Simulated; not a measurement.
# Timings for BGeHCl: r²SCAN and PBE0

BGeHCl has 4 atoms, and is taken here with a charge of +1 and with spin multiplicity 3, which need not be its ground state. A run at the PBE0/def2-TZVPD level (146 basis functions) needed 6.9 s, on 1 thread of an Intel Xeon Platinum 8375C (Ice Lake). Every run below took under ten seconds.

Neighbour distances: Ge–Cl 2.56 Å, B–Ge 2.14 Å, B–Cl 1.81 Å, B–H 1.20 Å. Single point, computed with an electronic-structure code. Settings: def2-TZVPD (146 functions); unrestricted. PBE0 took 6.9 s on 1 thread of an Intel Xeon Platinum 8375C (Ice Lake). Result: energy −2561.86878 hartree.

Another geometry was used too. Neighbour distances: Ge–Cl 2.29 Å, B–Ge 2.10 Å, B–Cl 1.71 Å, B–H 1.16 Å. Single point, computed with an electronic-structure code. Settings: def2-SVP (69 functions); unrestricted; no search from other starts. r²SCAN-D4 took 1.9 s on 1 thread of an Intel Xeon Platinum 8375C (Ice Lake). Result: energy −2561.80287 hartree.

The PBE0/def2-TZVPD run was launched with `dft run input.yaml --threads 1 --pin off --max-ram 2610MiB --events-out events.jsonl --progress --plain --runs-dir runs`.

Times are wall-clock times, each measured once on a shared host, where other jobs can slow it. The times of the program are those of a development build of December 2026. Unless noted, its times include a search for a lower state from other starts. The results hold for the settings shown, and need not be converged.
